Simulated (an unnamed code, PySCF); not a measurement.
# ScHOF2 at 9 levels of theory: results, times and hardware

ScHOF2 (SMILES [OH][Sc]([F])[F]) has 5 atoms, and is taken here as neutral and with spin multiplicity 1. A run at the CCSD(T)/def2-SVP level (78 basis functions) needed 20 s in the unnamed code, on 1 thread of an Arm Neoverse V1.

Neighbour distances: Sc–F 1.85 Å, Sc–O 1.85 Å, O–H 0.95 Å. Single points, run with the unnamed code. Settings: def2-SVP (78 functions). Each run used 1 thread of an Arm Neoverse V1.

| Method | Energy (hartree) | Correlation energy (hartree) | HOMO–LUMO gap (eV) | Wall time | Notes |
| --- | --- | --- | --- | --- | --- |
| PBE | −1035.65450 | – | 4.32 | 5.7 s |  |
| SVWN5 | −1032.41189 | – | 4.35 | 3.9 s |  |
| r²SCAN | −1035.99423 | – | 5.07 | 13 s |  |
| HF | −1034.01049 | – | 14.12 | 2.0 s |  |
| B3LYP | −1036.15460 | – | 6.26 | 7.2 s |  |
| PBE0 | −1035.67787 | – | 6.99 | 7.2 s |  |
| ωB97M-V | −1036.01966 | – | 11.07 | 91 s |  |
| MP2 | −1034.79277 | −0.78228 | – | 2.4 s | 8 frozen orbitals |
| CCSD(T) | −1034.82351 | −0.81302 | – | 20 s | 8 frozen orbitals |

At the same numerical settings on the same kind of machine, r²SCAN took about 2.2 times as long as PBE, ωB97M-V about 16 times and MP2 about 0.42 times. A ratio under one can come from fewer iterations or a quieter host. No ratio to PBE is drawn for CCSD(T), since the runs differ in settings. MP2 gives 96 % of the correlation energy of CCSD(T).

The geometry is the same as above. Single points with forces, run with PySCF 2.14.0. Each one ran with 1 thread of an Intel Xeon at 2.7 GHz.

| Method | Basis | Energy (hartree) | Correlation energy (hartree) | HOMO–LUMO gap (eV) | Dipole (D) | Notes |
| --- | --- | --- | --- | --- | --- | --- |
| PBE | 6-31G* (78 functions) | −1035.89419 | – | 4.32 | 2.27 |  |
| B3LYP | 6-31G* (78 functions) | −1036.39746 | – | 6.26 | 2.35 |  |
| MP2 | 6-31G** (81 functions) | −1035.05331 | −0.77630 | – | – | 8 frozen orbitals |

No ratio to PBE/6-31G* is drawn for B3LYP/6-31G* or MP2/6-31G**, because of different settings or possibly different loads on the hosts.

The CCSD(T)/def2-SVP run was launched with `dft run input.yaml --threads 1 --pin off --max-ram 2610MiB --events-out events.jsonl --progress --plain --runs-dir runs`.

Times are wall-clock times, each measured once on a shared host, where other jobs can slow it. The times of the unnamed code are those of a development build of December 2026. Unless noted, its times include a search for a lower state from other starts. The results hold for the settings shown, and need not be converged.
